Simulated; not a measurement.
# How long does PBE0 take for SiHSO?

SiHSO (SMILES O=[SiH][S-]) has 4 atoms, and is taken here with a charge of −1 and with spin multiplicity 3, which need not be its ground state. A run at the PBE0/def2-TZVPD level (138 basis functions) finished in 31 s, on 1 thread of an Arm Neoverse V1. Every run below took under a minute.

Neighbour distances: Si–S 2.01 Å, Si–O 1.56 Å, Si–H 1.51 Å. Single point, run with an electronic-structure code. Settings: def2-TZVPD (138 functions); unrestricted. PBE0 took 31 s on 1 thread of an Arm Neoverse V1. Result: energy −763.20661 hartree.

Another geometry was used too. Neighbour distances: Si–S 2.02 Å, Si–O 1.53 Å, Si–H 1.48 Å. Single point, computed with an electronic-structure code. Settings: def2-SVPD (82 functions); unrestricted; no search from other starts. r²SCAN-D4 took 25 s on 1 thread of an Arm Neoverse V1. Result: energy −763.13589 hartree.

The PBE0/def2-TZVPD run was launched with `dft run input.yaml --threads 1 --pin off --max-ram 2610MiB --events-out events.jsonl --progress --plain --runs-dir runs`.

Each time is the wall time of a single run on a shared host, where other jobs can slow it. The program was a development build of December 2026, and later builds may differ in speed. Unless noted, its times include a search for a lower state from other starts. Results belong to these settings; their convergence is not shown here.
